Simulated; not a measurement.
GeSiH4BrF: results and run times by method

GeSiH4BrF (SMILES [F][GeH]([SiH3])[Br]) has 8 atoms, and is taken here as neutral and with spin multiplicity 1. A run at the CCSD(T)/def2-SVP level (116 basis functions) needed 18 s, on 2 threads of an Intel Xeon Platinum 8375C (Ice Lake). Every run below took under a minute.

Neighbour distances include: Ge–Br 2.33 Å, Ge–Si 2.40 Å, Ge–F 1.76 Å, Ge–H 1.55 Å. Single points, computed with an electronic-structure code. Each one ran with 2 threads of an Intel Xeon Platinum 8375C (Ice Lake).

Method   Basis                       Energy (hartree)  Correlation energy (hartree)  Wall time  Notes
MP2      def2-TZVPP (225 functions)  −5039.52862       −0.90190                      7.5 s      24 frozen orbitals
CCSD(T)  def2-SVP (116 functions)    −5038.59778       −0.78736                      18 s       24 frozen orbitals

No cost ratio is given, since the runs differ in settings.

Another geometry was used too. Neighbour distances include: Ge–Br 2.31 Å, Ge–Si 2.40 Å, Ge–F 1.79 Å, Ge–H 1.55 Å. Single point, computed with an electronic-structure code. Settings: def2-SVP (116 functions); no search from other starts. r²SCAN-D4 took 2.0 s on 2 threads of an Intel Xeon Platinum 8375C (Ice Lake). Result: energy −5042.14508 hartree, HOMO–LUMO gap 5.48 eV.

The CCSD(T)/def2-SVP run was launched with:
    dft run input.yaml --threads 2 --pin off --max-ram 5220MiB --events-out events.jsonl --progress --plain --runs-dir runs

Times are wall-clock times, each measured once on a host shared with other jobs, which makes it rough. The program was a development build of December 2026, and later builds may differ in speed. Unless noted, its times include a search for a lower state from other starts. Results belong to these settings; their convergence is not shown here.
